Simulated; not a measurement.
Ni8Si7 at 3 levels of theory: results, times and hardware

The system is a supercell of composition Ni8Si7. A run at the r²SCAN level (15 atoms, 4×4×4 k mesh) took 6.2 s, on one NVIDIA H100 GPU and 2 threads of an AMD EPYC 7R13 (Zen 3).

Cell: 15 atoms, edges of 6.549, 7.599 and 6.160 Å, angles of 55.7°, 73.4° and 51°, 13.03 Å³ per atom. Single points with forces, run with an electronic-structure code. Settings: a 4×4×4 k mesh; no spin polarisation. Each run used one NVIDIA H100 GPU and 2 threads of an AMD EPYC 7R13 (Zen 3).

Method  Basis                         Gap (eV)  Largest force (eV/Å)  Wall time
LDA     PAW (an earlier set), 420 eV  none      0.280                 5.2 s
PBEsol  PAW (an earlier set), 420 eV  none      0.107                 5.6 s
r²SCAN  PAW (an earlier set), 500 eV  none      0.241                 6.2 s

No ratio to LDA is drawn for r²SCAN, since the runs differ in settings.

Times are wall-clock times, each measured once on a host shared with other jobs, which makes it rough. Other jobs may have used the GPU too. The times of the program are those of a development build of December 2026. The results hold for the settings shown, and need not be converged.
